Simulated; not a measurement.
# The cost of calculations on C3H3FN2O2

C3H3FN2O2 (SMILES COc1onnc1F) has 11 atoms, and is taken here as neutral and with spin multiplicity 1. A run at the r²SCAN-D4/def2-SVP level (127 basis functions) took 2.6 s, on 2 threads of an Intel Xeon at 2.7 GHz. Every run below took under ten seconds.

Neighbour distances include: C–F 1.32 Å, N–O 1.39 Å, C–O 1.31 to 1.42 Å, N–N 1.25 Å. Single points, run with an electronic-structure code. Each run used 2 threads of an Intel Xeon at 2.7 GHz.

| Method | Basis | Energy (hartree) | Wall time | Notes |
| --- | --- | --- | --- | --- |
| r²SCAN-D4 | def2-SVP (127 functions) | −475.21782 | 2.6 s | no search from other starts |
| HF | STO-3G (43 functions) | −467.09707 | 0.53 s |  |

No ratio is drawn from the two times, since the runs differ in settings.

The r²SCAN-D4/def2-SVP run was launched with `dft run input.yaml --threads 2 --pin off --max-ram 4350MiB --events-out events.jsonl --progress --plain --runs-dir runs`.

Each time is the wall time of a single run on a host shared with other jobs, which makes it rough. The program was a development build of December 2026, and later builds may differ in speed. Unless noted, its times include a search for a lower state from other starts. The results hold for the settings shown, and need not be converged.
